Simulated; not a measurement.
What PBE and RPA@PBE cost for Ti3Si

Ti3Si has 4 atoms, and is taken here with a charge of +1 and with spin multiplicity 2. A run at the RPA@PBE/def2-TZVP level (172 basis functions) took 12 s, on 4 threads of an Arm Neoverse V1, building on an earlier run.

Neighbour distances: Ti–Ti 2.44 to 2.86 Å, Ti–Si 2.47 to 2.51 Å. Single points, run with an electronic-structure code. Settings: unrestricted; no search from other starts. Hardware for each run: 4 threads of an Arm Neoverse V1.

Method     Basis                      Energy (hartree)  Correlation energy (hartree)  Wall time  Notes
PBE-D4     def2-TZVP (172 functions)  −2836.75489       –                             18 s       started from an earlier run
B97M-V     def2-TZVP (172 functions)  −2836.80244       –                             91 s       started from an earlier run
r²SCAN-D4  def2-TZVP (172 functions)  −2837.41014       –                             48 s       started from an earlier run
HF         6-31G (94 functions)       −2833.57910       –                             12 s
B3LYP-D4   6-31G (94 functions)       −2837.30486       –                             14 s
PBE0-D4    def2-TZVP (172 functions)  −2836.78019       –                             24 s       started from an earlier run; also forces
PBE-QIDH   def2-TZVP (172 functions)  −2836.24035       –                             2.1 min    20 frozen orbitals; started from an earlier run
RPA@PBE    def2-TZVP (172 functions)  −2835.42776       −1.96675                      12 s       20 frozen orbitals; started from an earlier run

At the same numerical settings on the same kind of machine, B3LYP-D4/6-31G took about 1.2 times as long as HF/6-31G. No ratio to HF/6-31G is drawn for PBE0-D4/def2-TZVP, PBE-QIDH/def2-TZVP or RPA@PBE/def2-TZVP, since the runs differ in settings. ⟨S²⟩ of the unrestricted determinant reaches 4.09, against 0.75 for a pure spin state.

The RPA@PBE/def2-TZVP run was launched with:
    dft run in.yaml --threads 4 --pin off --events-out ev --progress --plain --max-ram 4787MiB

Each time is the wall time of a single run on a shared host, where other jobs can slow it. The program was a development build of December 2026, and later builds may differ in speed. Results belong to these settings; their convergence is not shown here.
